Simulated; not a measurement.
# FePt4 at 7 levels of theory: results, times and hardware

FePt4 has 5 atoms, and is taken here with a charge of +1 and with spin multiplicity 2. A run at the RPA@PBE/def2-TZVP level (205 basis functions) needed 29 s, on 4 threads of an Arm Neoverse V2, building on an earlier run.

Neighbour distances: Pt–Pt 2.38 to 2.68 Å, Fe–Pt 2.40 to 2.50 Å. Single points, computed with an electronic-structure code. Settings: def2-TZVP (205 functions); unrestricted; no search from other starts; core potential; started from an earlier run. Hardware for each run: 4 threads of an Arm Neoverse V2.

| Method | Energy (hartree) | Correlation energy (hartree) | Wall time | Notes |
| --- | --- | --- | --- | --- |
| PBE-D4 | −1740.88869 | – | 27 s | also forces |
| r²SCAN-D4 | −1741.10227 | – | 79 s |  |
| HSE06-D4 | −1740.62824 | – | 31 s |  |
| PBE0-D4 | −1740.63320 | – | 57 s |  |
| r²SCANh-D4 | −1740.96651 | – | 1.7 min |  |
| MP2 | −1738.07848 | −2.18780 | 42 s | 5 frozen orbitals |
| RPA@PBE | −1738.63968 | −3.07174 | 29 s | 5 frozen orbitals |

No ratio to PBE-D4 is drawn for the higher levels, since the runs differ in settings. ⟨S²⟩ of the unrestricted determinant reaches 4.10, against 0.75 for a pure spin state.

The RPA@PBE run was launched with `dft run in.yaml --threads 4 --pin off --events-out ev --progress --plain --max-ram 4787MiB`.

Each time is the wall time of a single run on a shared host, where other jobs can slow it. The times of the program are those of a development build of December 2026. The results hold for the settings shown, and need not be converged.
